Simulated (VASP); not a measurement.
A run of VASP 6.6.1 (vibrations by finite differences; PBE, VASP PAW PBE potentials, release 64 (Mo_sv), no spin polarisation) on a cell of 1 atom gave:

Elastic tensor in Voigt notation (GPa, in the Cartesian axes of the cell as first typed):
```
588 226 226   0   0   0
226 588 226   0   0   0
226 226 588   0   0   0
  0   0   0 127   0   0
  0   0   0   0 127   0
  0   0   0   0   0 127
```

Note on the elastic constants: the cell is under a pressure of 22.0 GPa, the mean of the first three numbers on OUTCAR's first "in kB" line. With IBRION = 6, VASP's tables follow a convention in which the nine constants of the upper-left block (C11, C12, …, C33) lack the cell's pressure, while stability, moduli and sound speeds follow from the slopes of stress against strain, which include it. So 22.0 GPa was added to those nine, and the others, such as C44, are unchanged. That makes C11 588 GPa in place of 566, and the Voigt bulk modulus 347 GPa in place of 325.

Q: Which crystal is it?
A. Mo (Im-3m)
B. Nb (Im-3m)
C. Te (Im-3m)
D. Ba (Fm-3m)

A: A. The cell as given: It takes space group Im-3m (No. 229, cubic). Conventional cell: a = 3.087 Å, b = 3.087 Å, c = 3.087 Å, α = 90.00°, β = 90.00°, γ = 90.00°. Mo (site symmetry m-3m) is surrounded by 8 Mo at 2.67 Å.

Time and hardware: the PBE single point behind this needed 44 min of wall time on one MPI rank of Intel Xeon Platinum 8488C (Sapphire Rapids). The command was `mpirun -np 1 vasp_std > vasp.out`. The host was shared, so the time is rough.
